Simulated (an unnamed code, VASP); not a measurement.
# How long does r²SCAN take for CsAuBr2?

The system is a crystal of composition CsAuBr2. A relaxation of cell and atoms at the r²SCAN+rVV10 level (4 atoms, 6×6×6 k mesh) needed 1.7 min in the unnamed code, on 2 threads of an AMD EPYC 7R13 (Zen 3).

Starting cell: 4 atoms, space group R3m, edges of 8.975 Å, angles of 29.6°, 39.03 Å³ per atom. Relaxation of cell and atoms, computed with the unnamed code. Further output: fields on a grid. Settings: plane waves to 500 eV with PAW; a 6×6×6 k mesh; no spin polarisation. r²SCAN+rVV10 took 1.7 min on 2 threads of an AMD EPYC 7R13 (Zen 3). Result: relaxed volume 39.56 Å³/atom, gap 0.40 eV.

Another cell: 16 atoms, space group P-1, edges of 14.248, 16.304 and 8.355 Å, angles of 34.4°, 37.1° and 34.9°, 36.34 Å³ per atom. Single point with forces and stress, computed with VASP 6.6.1. Settings: plane waves to 500 eV with PAW (Au, Br, Cs_sv); a 2×2×4 k mesh; no spin polarisation; PBEsol. Result: gap 2.38 eV, pressure 0.0 GPa, largest force 0.007 eV/Å.

The r²SCAN+rVV10 run was launched with `dft run input.yaml --threads 2 --pin off --max-ram 29491MiB --backend cpu --events-out ev --progress --plain --runs-dir out`.

Times are wall-clock times, each measured once on a host shared with other jobs, which makes it rough. The times of the unnamed code are those of a development build of December 2026. Gaps are read on the k mesh, which can miss the band edges. Results belong to these settings; their convergence is not shown here.
